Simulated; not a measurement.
# What PBE and B3LYP cost for C5H5FMoN2O2

C5H5FMoN2O2 has 16 atoms, and is taken here with a charge of −1 and with spin multiplicity 2. A run at the B3LYP-D4/def2-TZVP level (380 basis functions) needed 4.8 s, on one NVIDIA H100 GPU and 2 threads of an AMD EPYC 7R13 (Zen 3), building on an earlier run.

Neighbour distances include: Mo–F 1.94 Å, Mo–N 1.83 Å, Mo–C 2.33 to 2.43 Å, N–O 1.18 Å. Single points, run with an electronic-structure code. Settings: def2-TZVP (380 functions); unrestricted; no search from other starts; core potential. Each run used one NVIDIA H100 GPU and 2 threads of an AMD EPYC 7R13 (Zen 3).
- LDA (started from an earlier run): 3.1 s; energy −617.46573 hartree
- PBE-D4 (started from an earlier run): 3.7 s; energy −621.33052 hartree
- r²SCAN-D4 (started from an earlier run): 4.5 s; energy −621.64072 hartree
- B3LYP-D4 (started from an earlier run): 4.8 s; energy −621.89968 hartree
- LC-ωPBE (started from an earlier run): 6.5 s; energy −621.47633 hartree
- PBE0-D4: 6.5 s; energy −621.24977 hartree

No ratio to PBE-D4 is drawn for the higher levels, because of different settings or a start from an earlier run. The highest filled level lies above zero in at least one run, where the extra charge is then held only by the finite basis. ⟨S²⟩ of the unrestricted determinant reaches 1.36, against 0.75 for a pure spin state.

The B3LYP-D4 run was launched with `dft run in.yaml --threads 2 --pin off --events-out ev --progress --plain --max-ram 22528MiB --backend cuda --devices 0, --max-vram 18GiB`.

Times are wall-clock times, each measured once on a host shared with other jobs, which makes it rough. Other jobs may have used the GPU too. The program was a development build of December 2026, and later builds may differ in speed. Results belong to these settings; their convergence is not shown here.
